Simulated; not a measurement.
# Al16C2N14 at 2 levels of theory: results, times and hardware

The system is a supercell of composition Al16C2N14 with a charge of −2 per cell. A run at the HSE06 level (32 atoms, 1×1×1 shifted k mesh) finished in 13 s, on one NVIDIA H100 GPU and 4 threads of an AMD EPYC 7R13 (Zen 3). Every run below took under a minute.

Cell: 32 atoms, edges of 6.228, 6.228 and 9.967 Å, angles of 90°, 90° and 120°, 10.46 Å³ per atom. Single points with forces, populations and analysis of states, run with an electronic-structure code. Settings: a 1×1×1 shifted k mesh; no spin polarisation; symmetry off.
- r²SCAN (plane waves to 500 eV with PAW): 9.4 s on 4 threads of an AMD EPYC 7R13 (Zen 3); gap 4.71 eV, largest force 0.056 eV/Å
- HSE06 (plane waves to 420 eV with PAW): 13 s on one NVIDIA H100 GPU and 4 threads of an AMD EPYC 7R13 (Zen 3); gap 5.35 eV, largest force 0.049 eV/Å

No cost ratio is given, since the runs differ in hardware and settings.

The HSE06 run was launched with `dft run in.yaml --threads 4 --pin off --max-ram 61750MiB --runs-dir r --events-out ev --progress --plain --backend cuda --devices 0, --max-vram 37GiB`.

Each time is the wall time of a single run on a shared host, where other jobs can slow it. Other jobs may have used the GPU too. The program was a development build of December 2026, and later builds may differ in speed. Gaps lie between the cell's highest filled and lowest empty level on the k mesh. The 1×1×1 mesh is coarse, and a denser one would cost more. Results belong to these settings; their convergence is not shown here.
